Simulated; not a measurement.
# What PBE0 and CCSD(T) cost for Si2HCl

Si2HCl has 4 atoms, and is taken here as neutral and with spin multiplicity 3, which need not be its ground state. A run at the CCSD(T)/def2-TZVPP level (140 basis functions) finished in 46 s, on 1 thread of an Intel Xeon Platinum 8375C (Ice Lake). Every run below took under a minute.

Neighbour distances at the start: Si–Cl 2.11 Å, Si–Si 2.22 Å, Si–H 1.50 Å. Geometry optimisation, computed with an electronic-structure code. Settings: def2-TZVP (117 functions); unrestricted. PBE0 took 26 s on 1 thread of an Intel Xeon 6975P-C (Granite Rapids). Result: energy −1039.36339 hartree, dipole 0.68 D.

Another geometry was used too. Neighbour distances: Si–Cl 2.09 Å, Si–Si 2.31 Å, Si–H 1.53 Å. Single point, computed with an electronic-structure code. Settings: def2-TZVPP (140 functions); unrestricted. CCSD(T) (15 frozen orbitals) took 46 s on 1 thread of an Intel Xeon Platinum 8375C (Ice Lake). Result: energy −1038.36736 hartree, correlation energy −0.44147 hartree.

The CCSD(T)/def2-TZVPP run was launched with `dft run input.yaml --threads 1 --pin off --max-ram 2610MiB --events-out events.jsonl --progress --plain --runs-dir runs`.

Each time is the wall time of a single run on a host shared with other jobs, which makes it rough. The program was a development build of December 2026, and later builds may differ in speed. Unless noted, its times include a search for a lower state from other starts. The results hold for the settings shown, and need not be converged.
